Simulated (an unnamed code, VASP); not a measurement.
Li2F at 2 levels of theory: results, times and hardware

The system is a crystal of composition Li2F. A run at the HSE06 level (3 atoms, 4×4×4 k mesh) needed 4.8 min in VASP, with 1 MPI rank on an Intel Xeon Platinum 8481C (Sapphire Rapids).

Cell: 3 atoms, space group R-3m, edges of 3.539 Å, angles of 64.8°, 11.54 Å³ per atom. Single point with forces and stress, run with VASP 6.6.1. Settings: plane waves to 650 eV with PAW (F, Li_sv); a 4×4×4 k mesh; no spin polarisation. HSE06 took 4.8 min with 1 MPI rank on an Intel Xeon Platinum 8481C (Sapphire Rapids). Result: no gap, pressure 3.0 GPa, largest force 0.204 eV/Å.

The time of HSE06 includes a first step with PBE, which took 9.9 s.

Starting cell: 3 atoms, space group R-3m, edges of 4.884 Å, angles of 36°, 12.02 Å³ per atom. Relaxation of cell and atoms, run with the unnamed code. Settings: plane waves to 420 eV with PAW; a 6×6×6 k mesh; no spin polarisation; PBE. Result: relaxed volume 12.13 Å³/atom, no gap.

Each step of the HSE06 run was launched with:
    mpirun -np 1 vasp_std > vasp.out

Times are wall-clock times, each measured once on a shared host, where other jobs can slow it. The 4×4×4 mesh is coarse, and a denser one would cost more. Results belong to these settings; their convergence is not shown here.
